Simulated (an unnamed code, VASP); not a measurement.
# The cost of calculations on Be6

The system is a slab of composition Be6. A run at the r²SCAN level (6 atoms, 17×17×1 k mesh) finished in 4.2 s in the unnamed code, on 4 threads of an Intel Xeon Platinum 8375C (Ice Lake).

Starting cell: 6 atoms, edges of 2.265, 2.265 and 24.899 Å, angles of 90°, 90° and 60°. Relaxation of the atoms, run with VASP 6.6.1. Settings: plane waves to 520 eV with PAW (Be); a 17×17×1 k mesh; no spin polarisation; PBE with 1 MPI rank on an Intel Xeon Platinum 8488C (Sapphire Rapids). Result: no gap.

Another structure of this composition: 6 atoms, edges of 2.264, 2.264 and 24.904 Å, angles of 90°, 90° and 60°. Single point with forces, computed with the unnamed code. Settings: plane waves to 500 eV with PAW (an earlier set); a 17×17×1 k mesh; no spin polarisation. r²SCAN took 4.2 s on 4 threads of an Intel Xeon Platinum 8375C (Ice Lake). Result: no gap, largest force 0.208 eV/Å.

The r²SCAN run was launched with `dft run input.yaml --threads 4 --pin off --max-ram 10240MiB --backend cpu --events-out ev --progress --plain --runs-dir out`.

Each time is the wall time of a single run on a shared host, where other jobs can slow it. The times of the unnamed code are those of a development build of December 2026. The results hold for the settings shown, and need not be converged.
